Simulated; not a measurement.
# The cost of calculations on C4Ti4

C4Ti4 has 8 atoms, and is taken here as neutral and with spin multiplicity 3, which need not be its ground state. A run at the MP2/def2-TZVP level (304 basis functions) finished in 2.3 min, on 4 threads of an Arm Neoverse V1, building on an earlier run.

Neighbour distances: Ti–Ti 2.52 to 3.72 Å, Ti–C 1.89 to 2.32 Å, C–C 1.39 to 1.45 Å. Single points, run with an electronic-structure code. Settings: unrestricted; no search from other starts. Hardware for each run: 4 threads of an Arm Neoverse V1.

| Method | Basis | Energy (hartree) | Correlation energy (hartree) | Wall time | Notes |
| --- | --- | --- | --- | --- | --- |
| PBE-D4 | def2-TZVP (304 functions) | −3549.15267 | – | 29 s | started from an earlier run |
| r²SCAN-D4 | def2-TZVP (304 functions) | −3549.96613 | – | 2.9 min | started from an earlier run |
| HF | def2-TZVP (304 functions) | −3544.81699 | – | 7.2 min | started from an earlier run |
| B3LYP-D4 | 6-31G (144 functions) | −3549.79428 | – | 38 s |  |
| HSE06-D4 | def2-TZVP (304 functions) | −3549.09375 | – | 4.2 min | started from an earlier run |
| PBE0-D4 | def2-TZVP (304 functions) | −3549.13185 | – | 4.5 min | started from an earlier run |
| MP2 | def2-TZVP (304 functions) | −3546.83143 | −2.01438 | 2.3 min | 24 frozen orbitals; started from an earlier run |

No ratio to PBE-D4/def2-TZVP is drawn for the higher levels, because of different settings or a start from an earlier run. ⟨S²⟩ of the unrestricted determinant reaches 5.11, against 2.00 for a pure spin state.

The MP2/def2-TZVP run was launched with `dft run in.yaml --threads 4 --pin off --events-out ev --progress --plain --max-ram 6963MiB`.

Each time is the wall time of a single run on a host shared with other jobs, which makes it rough. The times of the program are those of a development build of December 2026. The results hold for the settings shown, and need not be converged.
